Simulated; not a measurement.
# The cost of calculations on CH5AuSi2

CH5AuSi2 (SMILES C[SiH]=[SiH][Au]) has 9 atoms, and is taken here as neutral and with spin multiplicity 1. A run at the CCSD(T)/def2-SVP level (107 basis functions) finished in 15 s, on 2 threads of an Intel Xeon at 2.7 GHz. Every run below took under a minute.

Neighbour distances include: Au–Si 2.30 Å, Si–Si 2.21 Å, Si–C 1.89 Å, Si–H 1.51 Å. Single points, computed with an electronic-structure code. Settings: core potential. Each one ran with 2 threads of an Intel Xeon at 2.7 GHz.
- MP2 (def2-TZVPP, 241 functions; 11 frozen orbitals): 13 s; energy −754.48202 hartree, correlation energy −1.05246 hartree
- CCSD(T) (def2-SVP, 107 functions; 11 frozen orbitals): 15 s; energy −753.93116 hartree, correlation energy −0.75491 hartree

No cost ratio is given, since the runs differ in settings.

The CCSD(T)/def2-SVP run was launched with `dft run input.yaml --threads 2 --pin off --max-ram 4350MiB --events-out events.jsonl --progress --plain --runs-dir runs`.

Each time is the wall time of a single run on a shared host, where other jobs can slow it. The times of the program are those of a development build of December 2026. Unless noted, its times include a search for a lower state from other starts. The results hold for the settings shown, and need not be converged.
